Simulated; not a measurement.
# Timings for C3H5CuN2O: PBE, PBE0 and more

C3H5CuN2O has 12 atoms, and is taken here with a charge of −1 and with spin multiplicity 2. A run at the PBE0-D4/def2-TZVPD level (318 basis functions) needed 49 s, on 4 threads of an Intel Xeon Platinum 8223CL. Every run below took under a minute.

Neighbour distances include: Cu–O 1.77 Å, Cu–C 1.84 Å, C–N 1.37 to 1.38 Å, C–C 1.36 Å. Single points, computed with an electronic-structure code. Settings: def2-TZVPD (318 functions); unrestricted; no search from other starts. Hardware for each run: 4 threads of an Intel Xeon Platinum 8223CL.
- PBE-D4 (started from an earlier run): 18 s; energy −1942.14428 hartree
- PBE0-D4: 49 s; energy −1942.12719 hartree
- r²SCAN0-D4 (started from an earlier run): 46 s; energy −1942.43170 hartree

No ratio to PBE-D4 is drawn for PBE0-D4 or r²SCAN0-D4, because of different settings or a start from an earlier run. The highest filled level lies above zero in at least one run, where the extra charge is then held only by the finite basis.

The PBE0-D4 run was launched with `dft run in.yaml --threads 4 --pin off --events-out ev --progress --plain --max-ram 8704MiB`.

Times are wall-clock times, each measured once on a shared host, where other jobs can slow it. The times of the program are those of a development build of December 2026. The results hold for the settings shown, and need not be converged.
